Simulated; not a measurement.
# Ta3Cu at 2 levels of theory: results, times and hardware

The system is a crystal of composition Ta3Cu. A run at the r²SCAN level (4 atoms, 14×14×4 k mesh) needed 20 s, on 1 thread of an Intel Xeon 6975P-C (Granite Rapids). Every run below took under a minute.

Cell: 4 atoms, space group Cmmm, edges of 2.789, 2.789 and 8.860 Å, angles of 90°, 90° and 102.8°, 16.80 Å³ per atom. Single points with forces and stress, computed with an electronic-structure code. Settings: a 14×14×4 k mesh; no spin polarisation. Each run used 1 thread of an Intel Xeon 6975P-C (Granite Rapids).

| Method | Basis | Gap (eV) | Pressure (GPa) | Largest force (eV/Å) | Wall time | Notes |
| --- | --- | --- | --- | --- | --- | --- |
| PBE | PAW, 420 eV | none | 0.0 | 0.000 | 53 s | also bands on a path, DOS, Bader charges, populations and fields on a grid |
| r²SCAN | PAW, 500 eV | none | −3.4 | 0.085 | 20 s |  |

No ratio is drawn from the two times, since the runs differ in settings.

The r²SCAN run was launched with `dft run input.yaml --threads 1 --pin off --max-ram 2560MiB --backend cpu --events-out ev --progress --plain --runs-dir out`.

Times are wall-clock times, each measured once on a host shared with other jobs, which makes it rough. The times of the program are those of a development build of December 2026. The results hold for the settings shown, and need not be converged.
